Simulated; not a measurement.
# Timings for CH4FOSi: PBE, CCSD(T) and more

CH4FOSi has 8 atoms, and is taken here as neutral and with spin multiplicity 2. A run at the CCSD(T)/def2-SVP level (80 basis functions) needed 29 s, on 1 thread of an Arm Neoverse N1. Every run below took under a minute.

Neighbour distances include: Si–F 1.62 Å, Si–O 1.66 Å, C–O 1.36 Å, Si–H 1.48 Å. Single points, computed with an electronic-structure code. Settings: def2-SVP (80 functions); unrestricted. Hardware for each run: 1 thread of an Arm Neoverse N1.

| Method | Energy (hartree) | Correlation energy (hartree) | Wall time | Notes |
| --- | --- | --- | --- | --- |
| PBE | −504.44861 | – | 3.9 s |  |
| r²SCAN | −504.70496 | – | 9.9 s |  |
| HF | −503.21462 | – | 1.6 s |  |
| B3LYP | −504.85611 | – | 6.0 s |  |
| PBE0-D4 | −504.48998 | – | 6.0 s |  |
| ωB97M-V | −504.73698 | – | 26 s |  |
| MP2 | −503.79386 | −0.57924 | 1.8 s | 8 frozen orbitals |
| CCSD(T) | −503.84207 | −0.62745 | 29 s | 8 frozen orbitals |

No ratio to PBE is drawn for the higher levels, because of different settings or searches for a lower state. MP2 gives 92 % of the correlation energy of CCSD(T).

The CCSD(T) run was launched with `dft run input.yaml --threads 1 --pin off --max-ram 3480MiB --events-out events.jsonl --progress --plain --runs-dir runs`.

Times are wall-clock times, each measured once on a host shared with other jobs, which makes it rough. The times of the program are those of a development build of December 2026. Unless noted, its times include a search for a lower state from other starts. Results belong to these settings; their convergence is not shown here.
